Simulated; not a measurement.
Timings for Ba7Zr8TiO24: PBEsol and HSE06

The system is a supercell of composition Ba7Zr8TiO24. A run at the HSE06 level (40 atoms, 1×1×1 shifted k mesh) finished in 2.4 min, on 7 threads of an Arm Neoverse V2. Every run below took under five minutes.

Starting cell: 40 atoms, edges of 8.362 Å, angles of 90°, 14.62 Å³ per atom. Relaxation of the atoms, computed with an electronic-structure code. Further output: populations. Settings: plane waves to 420 eV with PAW; a 1×1×1 shifted k mesh; no spin polarisation; symmetry off. PBEsol took 88 s on 7 threads of an Arm Neoverse V2. Result: gap 0.35 eV.

Cell: 40 atoms, edges of 8.362 Å, angles of 90°, 14.62 Å³ per atom. Its atoms' positions may differ from those above. Single point with forces, populations and analysis of states, computed with an electronic-structure code. Settings: plane waves to 420 eV with PAW; a 1×1×1 shifted k mesh; no spin polarisation; symmetry off. HSE06 took 2.4 min on 7 threads of an Arm Neoverse V2. Result: gap 1.67 eV, largest force 0.603 eV/Å.

The forces show that the atoms are well away from equilibrium.

The HSE06 run was launched with:
    dft run in.yaml --threads 7 --pin off --max-ram 13300MiB --runs-dir r --events-out ev --progress --plain

Each time is the wall time of a single run on a shared host, where other jobs can slow it. The times of the program are those of a development build of December 2026. Gaps lie between the cell's highest filled and lowest empty level on the k mesh. The 1×1×1 mesh is coarse, and a denser one would cost more. The results hold for the settings shown, and need not be converged.
